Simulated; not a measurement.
Rb2LiVO4: results and run times by method

The system is a crystal of composition Rb2LiVO4. A run at the HSE06 level (16 atoms, 4×4×2 k mesh) finished in 2.8 min, on one NVIDIA H100 GPU and 2 threads of an AMD EPYC 7R13 (Zen 3).

Cell: 16 atoms, space group Cmc2_1, edges of 6.536, 6.536 and 7.877 Å, angles of 90°, 90° and 126.8°, 16.85 Å³ per atom. Single points with forces, stress and bands on a path, computed with an electronic-structure code. Settings: no spin polarisation. Each run used one NVIDIA H100 GPU and 2 threads of an AMD EPYC 7R13 (Zen 3).

Method  Basis        k mesh  Gap (eV)  Pressure (GPa)  Largest force (eV/Å)  Wall time  Notes
PBE     PAW, 420 eV  6×6×4   4.01      2.6             0.412                 34 s
r²SCAN  PAW, 500 eV  6×6×4   4.39      0.0             0.003                 40 s
HSE06   PAW, 420 eV  4×4×2   5.63      −0.7            0.554                 2.8 min
PBE0    PAW, 420 eV  4×4×2   6.40      −0.7            0.559                 2.4 min    also fields on a grid

No ratio to PBE is drawn for r²SCAN, HSE06 or PBE0, since the runs differ in settings.

Starting cell: 16 atoms, space group Cmc2_1, edges of 6.547, 6.547 and 7.933 Å, angles of 90°, 90° and 126.6°, 17.05 Å³ per atom. Relaxations of cell and atoms, run with an electronic-structure code. Further output: fields on a grid. Settings: a 4×4×4 k mesh; no spin polarisation.

Method  Basis        Relaxed volume (Å³/atom)  Gap (eV)  Wall time  Hardware
PBEsol  PAW, 420 eV  16.64                     3.99      49 s       8 threads, Intel Xeon Platinum 8488C (Sapphire Rapids)
r²SCAN  PAW, 500 eV  16.85                     4.39      66 s       8 threads, Intel Xeon Platinum 8375C (Ice Lake)

No cost ratio is given, since the runs differ in hardware and settings.

The r²SCAN (relaxation) run was launched with:
    dft run input.yaml --threads 8 --pin off --max-ram 22528MiB --backend cpu --events-out ev --progress --plain --runs-dir out

Each time is the wall time of a single run on a shared host, where other jobs can slow it. Other jobs may have used the GPU too. The program was a development build of December 2026, and later builds may differ in speed. Gaps are read on the k mesh, which can miss the band edges. Results belong to these settings; their convergence is not shown here.
